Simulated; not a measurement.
# Timings for C3H8O2: PBE, PBE0 and more

C3H8O2 has 13 atoms, and is taken here with a charge of +1 and with spin multiplicity 2. A run at the PBE0-D4/def2-SVP level (110 basis functions) needed 3.5 s, on 4 threads of an Intel Xeon at 2.5 GHz (Skylake/Cascade Lake).

Neighbour distances: C–O 1.39 to 1.40 Å, C–C 1.52 to 1.53 Å, O–H 0.97 Å, C–H 1.09 to 1.10 Å. Single points, computed with an electronic-structure code. Settings: unrestricted. Hardware for each run: 4 threads of an Intel Xeon at 2.5 GHz (Skylake/Cascade Lake).

| Method | Basis | Energy (hartree) | Wall time | Notes |
| --- | --- | --- | --- | --- |
| LDA | def2-TZVPP | −267.15868 | 4.1 s |  |
| PBE-D4 | def2-TZVPP | −269.04113 | 7.0 s |  |
| r²SCAN-D4 | def2-TZVPP | −269.20762 | 14 s |  |
| B3LYP-D4 | def2-TZVPP | −269.36293 | 12 s |  |
| PBE0-D4 | def2-SVP (110 functions) | −268.73637 | 3.5 s |  |
| ωB97M-V | def2-TZVPP | −269.22226 | 27 s |  |
| B2PLYP | def2-TZVPP | −269.12779 | 24 s | 5 frozen orbitals |

No ratio to PBE-D4/def2-TZVPP is drawn for the higher levels, because of different settings or searches for a lower state.

The PBE0-D4/def2-SVP run was launched with `dft run input.yaml --threads 4 --pin off --max-ram 10240MiB --backend cpu --events-out ev --progress --plain --runs-dir out`.

Each time is the wall time of a single run on a shared host, where other jobs can slow it. The program was a development build of December 2026, and later builds may differ in speed. Unless noted, its times include a search for a lower state from other starts. The results hold for the settings shown, and need not be converged.
